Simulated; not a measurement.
# Ge6H8 at 4 levels of theory: results, times and hardware

Ge6H8 has 14 atoms, and is taken here as neutral and with spin multiplicity 3, which need not be its ground state. A run at the PBE0-D4/def2-TZVP level (336 basis functions) needed 75 s, on 4 threads of an Intel Xeon Platinum 8259CL (Cascade Lake). Every run below took under five minutes.

Neighbour distances: Ge–Ge 2.39 to 2.62 Å, Ge–H 1.54 to 1.60 Å. Single points, run with an electronic-structure code. Settings: unrestricted. Hardware for each run: 4 threads of an Intel Xeon Platinum 8259CL (Cascade Lake).
- PBE-D4 (def2-TZVP, 336 functions; no search from other starts; started from an earlier run): 15 s; energy −12464.92133 hartree
- r²SCAN-D4 (def2-TZVP, 336 functions; no search from other starts; started from an earlier run): 34 s; energy −12466.74793 hartree
- PBE0-D4 (def2-TZVP, 336 functions; no search from other starts): 75 s; energy −12465.23924 hartree
- CCSD (STO-3G, 116 functions; 84 frozen orbitals): 44 s; energy −12315.44052 hartree, correlation energy −0.26103 hartree

No ratio to PBE-D4/def2-TZVP is drawn for r²SCAN-D4/def2-TZVP, PBE0-D4/def2-TZVP or CCSD/STO-3G, because of different settings or a start from an earlier run.

The PBE0-D4/def2-TZVP run was launched with `dft run in.yaml --threads 4 --pin off --events-out ev --progress --plain --max-ram 8704MiB`.

Each time is the wall time of a single run on a shared host, where other jobs can slow it. The times of the program are those of a development build of December 2026. Unless noted, its times include a search for a lower state from other starts. Results belong to these settings; their convergence is not shown here.
